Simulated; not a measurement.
# How long does HSE06 take for HfZnN2?

The system is a crystal of composition HfZnN2. A run at the HSE06 level (4 atoms, 6×6×4 k mesh) took 37 s, on 2 threads of an Intel Xeon Platinum 8488C (Sapphire Rapids). Every run below took under a minute.

Cell: 4 atoms, space group P4/mmm, edges of 3.159, 3.159 and 4.402 Å, angles of 90°, 10.98 Å³ per atom. Single points with forces and stress, run with an electronic-structure code. Settings: no spin polarisation. Hardware for each run: 2 threads of an Intel Xeon Platinum 8488C (Sapphire Rapids).
- PBE (plane waves to 420 eV with PAW; 8×8×6 mesh; also bands on a path and fields on a grid): 3.2 s; no gap, pressure 4.6 GPa
- r²SCAN (plane waves to 500 eV with PAW; 8×8×6 mesh; also bands on a path): 4.6 s; no gap, pressure 0.0 GPa
- HSE06 (plane waves to 420 eV with PAW; 6×6×4 mesh): 37 s; no gap, pressure 0.5 GPa

No ratio to PBE is drawn for r²SCAN or HSE06, since the runs differ in settings.

Starting cell: 4 atoms, space group P4/mmm, edges of 3.177, 3.177 and 4.441 Å, angles of 90°, 11.20 Å³ per atom. Relaxation of cell and atoms, computed with an electronic-structure code. Settings: plane waves to 500 eV with PAW; an 8×8×6 k mesh; no spin polarisation. r²SCAN took 21 s on 2 threads of an Intel Xeon Platinum 8488C (Sapphire Rapids). Result: relaxed volume 10.98 Å³/atom, no gap.

The HSE06 run was launched with `dft run input.yaml --threads 2 --pin off --max-ram 2211MiB --backend cpu --events-out ev --progress --plain --runs-dir out`.

Each time is the wall time of a single run on a host shared with other jobs, which makes it rough. The program was a development build of December 2026, and later builds may differ in speed. The results hold for the settings shown, and need not be converged.
